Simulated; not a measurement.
# What PBE and RPA@PBE cost for TiHO2

TiHO2 has 4 atoms, and is taken here as neutral and with spin multiplicity 2. A run at the RPA@PBE/def2-SVP level (64 basis functions) needed 23 s, on 1 thread of an AMD EPYC 7R13 (Zen 3).

Neighbour distances: Ti–O 1.82 Å, Ti–H 1.75 Å. Single points, run with an electronic-structure code. Settings: def2-SVP (64 functions); unrestricted. Hardware for each run: 1 thread of an AMD EPYC 7R13 (Zen 3).

| Method | Energy (hartree) | Correlation energy (hartree) | Wall time | Notes |
| --- | --- | --- | --- | --- |
| PBE | −999.88272 | – | 14 s |  |
| r²SCAN | −1000.14238 | – | 22 s |  |
| HF | −998.44662 | – | 27 s |  |
| B3LYP | −1000.24300 | – | 8.5 s |  |
| PBE0 | −999.85172 | – | 9.5 s |  |
| ωB97M-V | −1000.09836 | – | 49 s |  |
| B2PLYP | −999.81945 | – | 50 s | 11 frozen orbitals |
| RPA@PBE | −999.13571 | −0.87523 | 23 s | 11 frozen orbitals |

No ratio to PBE is drawn for the higher levels, because of searches for a lower state. ⟨S²⟩ of the unrestricted determinant reaches 1.68, against 0.75 for a pure spin state.

The RPA@PBE run was launched with `dft run in.yaml --threads 1 --pin off --events-out ev --progress --plain --max-ram 4096MiB --backend cpu`.

Each time is the wall time of a single run on a host shared with other jobs, which makes it rough. The times of the program are those of a development build of December 2026. Unless noted, its times include a search for a lower state from other starts. Results belong to these settings; their convergence is not shown here.
